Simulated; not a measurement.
# The cost of calculations on C4H9BeCl

C4H9BeCl has 15 atoms, and is taken here as neutral and with spin multiplicity 1. A run at the r²SCAN-D4/def2-SVP level (128 basis functions) finished in 3.0 s, on 2 threads of an Arm Neoverse V1. Every run below took under ten seconds.

Neighbour distances: C–Cl 1.80 Å, C–C 1.52 Å, C–H 1.09 Å. No bond of normal length joins C4H9Cl and Be, which come within 3.51 Å. Single points, run with an electronic-structure code. Each run used 2 threads of an Arm Neoverse V1.

| Method | Basis | Energy (hartree) | Wall time | Notes |
| --- | --- | --- | --- | --- |
| r²SCAN-D4 | def2-SVP (128 functions) | −632.29361 | 3.0 s | no search from other starts |
| HF | STO-3G (43 functions) | −623.81807 | 0.24 s |  |

No cost ratio is given, since the runs differ in settings.

The r²SCAN-D4/def2-SVP run was launched with `dft run input.yaml --threads 2 --pin off --max-ram 4350MiB --events-out events.jsonl --progress --plain --runs-dir runs`.

Each time is the wall time of a single run on a shared host, where other jobs can slow it. The program was a development build of December 2026, and later builds may differ in speed. Unless noted, its times include a search for a lower state from other starts. The results hold for the settings shown, and need not be converged.
